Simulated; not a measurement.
# The cost of calculations on C4H12Sn

C4H12Sn (SMILES C[CH2][SnH2][CH2]C) has 17 atoms, and is taken here as neutral and with spin multiplicity 1. A run at the CCSD(T)/def2-SVP level (142 basis functions) needed 33 s, on 4 threads of an Arm Neoverse V1. Every run below took under a minute.

Neighbour distances: Sn–C 2.15 Å, C–C 1.52 Å, Sn–H 1.72 Å, C–H 1.09 Å. Single points, computed with an electronic-structure code. Settings: core potential. Each one ran with 4 threads of an Arm Neoverse V1.

| Method | Basis | Energy (hartree) | Correlation energy (hartree) | HOMO–LUMO gap (eV) | Dipole (D) | Wall time | Notes |
| --- | --- | --- | --- | --- | --- | --- | --- |
| BLYP-D4 | def2-TZVPP (342 functions) | −373.84698 | – | 5.97 | – | 4.1 s |  |
| revPBE-D4 | def2-TZVPP (342 functions) | −374.01612 | – | 6.11 | – | 3.8 s |  |
| B97M-V | def2-TZVPP (342 functions) | −373.99513 | – | 6.44 | – | 19 s |  |
| r²SCAN-D4 | def2-TZVPP (342 functions) | −373.96483 | – | 6.76 | 0.95 | 9.5 s | also forces |
| HSE06-D4 | def2-TZVPP (342 functions) | −373.78679 | – | 7.16 | – | 6.5 s |  |
| LC-ωPBE | def2-TZVPP (342 functions) | −373.93250 | – | 12.32 | – | 4.7 s |  |
| PBE0-D4 | def2-TZVPP (342 functions) | −373.80016 | – | 7.91 | – | 6.5 s |  |
| PBE-QIDH | def2-TZVPP (342 functions) | −373.57657 | – | – | – | 13 s | 8 frozen orbitals |
| MP2 | def2-TZVPP (342 functions) | −372.90004 | −1.05798 | – | – | 8.5 s | 8 frozen orbitals |
| RPA@PBE | def2-TZVPP (342 functions) | −373.51200 | −1.72799 | – | – | 14 s | 8 frozen orbitals |
| CCSD(T) | def2-SVP (142 functions) | −372.46592 | −0.80719 | – | – | 33 s | 8 frozen orbitals |

On like hardware and at like settings, PBE-QIDH/def2-TZVPP took about 3.2 times as long as BLYP-D4/def2-TZVPP, MP2/def2-TZVPP about 2.1 times and RPA@PBE/def2-TZVPP about 3.3 times. No ratio to BLYP-D4/def2-TZVPP is drawn for r²SCAN-D4/def2-TZVPP or CCSD(T)/def2-SVP, since the runs differ in settings.

The CCSD(T)/def2-SVP run was launched with `dft run in.yaml --threads 4 --pin off --events-out ev --progress --plain --max-ram 11315MiB`.

Times are wall-clock times, each measured once on a host shared with other jobs, which makes it rough. The times of the program are those of a development build of December 2026. Unless noted, its times include a search for a lower state from other starts. The results hold for the settings shown, and need not be converged.
